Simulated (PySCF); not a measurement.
# What r²SCAN and ωB97X cost for C5H8N2

C5H8N2 has 15 atoms, and is taken here as neutral and with spin multiplicity 1. A run at the ωB97X-D3(BJ)/ma-def2-TZVP level (293 basis functions) took 32 s in PySCF, on 1 thread of an Intel Xeon. Every run below took under a minute.

Neighbour distances include: N–N 1.29 Å, C–N 1.39 to 1.41 Å, C–C 1.38 to 1.47 Å, N–H 1.02 Å. Single points, run with PySCF 2.14.0 (with in-house routines). Settings: density fitting. Each one ran with 1 thread of an Intel Xeon.
- r²SCAN-D3(BJ) (pcseg-2, 322 functions): 55 s; energy −304.76872 hartree, HOMO–LUMO gap 4.98 eV, dipole 2.41 D
- ωB97X-D3(BJ) (ma-def2-TZVP, 293 functions): 32 s; energy −305.07592 hartree, HOMO–LUMO gap 9.24 eV, dipole 2.51 D

No cost ratio is given, since the runs differ in settings.

Each time is the wall time of a single run on a shared host, where other jobs can slow it. The results hold for the settings shown, and need not be converged.
